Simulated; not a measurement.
# Si32C31N: results and run times by method

The system is a supercell of composition Si32C31N with a charge of +2 per cell. A run at the HSE06 level (64 atoms, 1×1×1 shifted k mesh) took 14 s, on one NVIDIA GB200 GPU and 8 threads of an Arm Neoverse V2. Every run below took under a minute.

Cell: 64 atoms, edges of 8.714 Å, angles of 90°, 10.34 Å³ per atom. Single points with forces, populations and analysis of states, computed with an electronic-structure code. Settings: a 1×1×1 shifted k mesh; spin-polarised; symmetry off. Each one ran with one NVIDIA GB200 GPU and 8 threads of an Arm Neoverse V2.
- r²SCAN (plane waves to 500 eV with PAW): 3.9 s; gap 0.08 eV, largest force 0.048 eV/Å, net moment 1.00 μB
- HSE06 (plane waves to 420 eV with PAW): 14 s; gap 0.39 eV, largest force 0.072 eV/Å, net moment 1.00 μB

No ratio is drawn from the two times, since the runs differ in settings. At one k point in this cell, the results of HSE06 may be off.

The HSE06 run was launched with `dft run in.yaml --threads 8 --pin off --max-ram 118750MiB --runs-dir r --events-out ev --progress --plain --backend cuda --devices 0, --max-vram 170GiB`.

Times are wall-clock times, each measured once on a shared host, where other jobs can slow it. Other jobs may have used the GPU too. The times of the program are those of a development build of December 2026. With spin, its times can include a search for a lower state. Gaps lie between the cell's highest filled and lowest empty level on the k mesh. The 1×1×1 mesh is coarse, and a denser one would cost more. Results belong to these settings; their convergence is not shown here.
